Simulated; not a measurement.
# The cost of calculations on C2H2FZn

C2H2FZn (SMILES [CH]=[CH][Zn][F]) has 6 atoms, and is taken here as neutral and with spin multiplicity 2. A run at the CCSD(T)/def2-SVP level (83 basis functions) finished in 29 s, on 1 thread of an Intel Xeon 6975P-C (Granite Rapids). Every run below took under a minute.

Neighbour distances: Zn–F 1.74 Å, Zn–C 1.92 Å, C–C 1.31 Å, C–H 1.09 to 1.11 Å. Single points, run with an electronic-structure code. Settings: unrestricted. Each run used 1 thread of an Intel Xeon 6975P-C (Granite Rapids).

| Method | Basis | Energy (hartree) | Correlation energy (hartree) | Dipole (D) | Wall time | Notes |
| --- | --- | --- | --- | --- | --- | --- |
| PBE0 | def2-TZVPD (183 functions) | −1956.21342 | – | 3.02 | 9.9 s | also forces |
| MP2 | def2-TZVPP (185 functions) | −1955.52443 | −1.36690 | – | 7.2 s | 8 frozen orbitals |
| CCSD(T) | def2-SVP (83 functions) | −1954.50555 | −0.80932 | – | 29 s | 8 frozen orbitals |

No ratio to PBE0/def2-TZVPD is drawn for MP2/def2-TZVPP or CCSD(T)/def2-SVP, since the runs differ in settings. ⟨S²⟩ of the unrestricted determinant reaches 0.93, against 0.75 for a pure spin state.

The CCSD(T)/def2-SVP run was launched with `dft run input.yaml --threads 1 --pin off --max-ram 2610MiB --events-out events.jsonl --progress --plain --runs-dir runs`.

Each time is the wall time of a single run on a shared host, where other jobs can slow it. The times of the program are those of a development build of December 2026. Unless noted, its times include a search for a lower state from other starts. The results hold for the settings shown, and need not be converged.
